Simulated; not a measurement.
# What PBEsol and HSE06 cost for ZnGa32P32

The system is a supercell of composition ZnGa32P32. A run at the HSE06 level (65 atoms, 1×1×1 shifted k mesh) finished in 23 s, on one NVIDIA GB200 GPU and 8 threads of an Arm Neoverse V2. Every run below took under a minute.

Cell: 65 atoms, edges of 10.877 Å, angles of 90°, 19.80 Å³ per atom. Single point with forces, populations and analysis of states, run with an electronic-structure code. Settings: plane waves to 420 eV with PAW; a 1×1×1 shifted k mesh; no spin polarisation; symmetry off. HSE06 took 23 s on one NVIDIA GB200 GPU and 8 threads of an Arm Neoverse V2. Result: largest force 0.065 eV/Å.

At one k point in this cell, the results of HSE06 may be off.

Starting cell: 65 atoms, edges of 10.877 Å, angles of 90°, 19.80 Å³ per atom. Its atoms' positions may differ from those above. Relaxation of the atoms, run with an electronic-structure code. Further output: populations. Settings: plane waves to 420 eV with PAW; a 1×1×1 shifted k mesh; no spin polarisation; symmetry off. PBEsol took 5.0 s on one NVIDIA GB200 GPU and 8 threads of an Arm Neoverse V2. Result: gap 0.69 eV.

The HSE06 run was launched with `dft run in.yaml --threads 8 --pin off --max-ram 118750MiB --runs-dir r --events-out ev --progress --plain --backend cuda --devices 0, --max-vram 170GiB`.

Each time is the wall time of a single run on a host shared with other jobs, which makes it rough. Other jobs may have used the GPU too. The times of the program are those of a development build of December 2026. Gaps lie between the cell's highest filled and lowest empty level on the k mesh. Results belong to these settings; their convergence is not shown here.
